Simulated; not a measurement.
What PBE and CCSD(T) cost for NaBH2S

NaBH2S has 5 atoms, and is taken here as neutral and with spin multiplicity 1. A run at the CCSD(T)/def2-TZVPP level (133 basis functions) needed 11 s, on 2 threads of an Arm Neoverse V2. Every run below took under a minute.

Neighbour distances: B–S 1.78 Å, Na–B 2.47 Å, S–H 1.35 Å, B–H 1.21 Å. Single points, run with an electronic-structure code. Settings: def2-TZVPP (133 functions). Each one ran with 2 threads of an Arm Neoverse V2.

Method     Energy (hartree)  Correlation energy (hartree)  HOMO–LUMO gap (eV)  Wall time  Notes
PBE-D4     −586.20495        –                             –                   1.2 s
r²SCAN-D4  −586.45456        –                             –                   2.9 s
B3LYP-D4   −586.57720        –                             –                   1.9 s
PBE0-D4    −586.25580        –                             3.32                1.6 s
ωB97M-V    −586.47721        –                             –                   6.0 s
CCSD(T)    −585.73576        −0.51193                      –                   11 s       7 frozen orbitals

With matching settings and hardware, r²SCAN-D4 took about 2.3 times as long as PBE-D4, ωB97M-V about 4.8 times and CCSD(T) about 8.8 times.

The CCSD(T) run was launched with:
    dft run in.yaml --threads 2 --pin off --events-out ev --progress --plain --max-ram 4352MiB

Times are wall-clock times, each measured once on a shared host, where other jobs can slow it. The times of the program are those of a development build of December 2026. Unless noted, its times include a search for a lower state from other starts. Results belong to these settings; their convergence is not shown here.
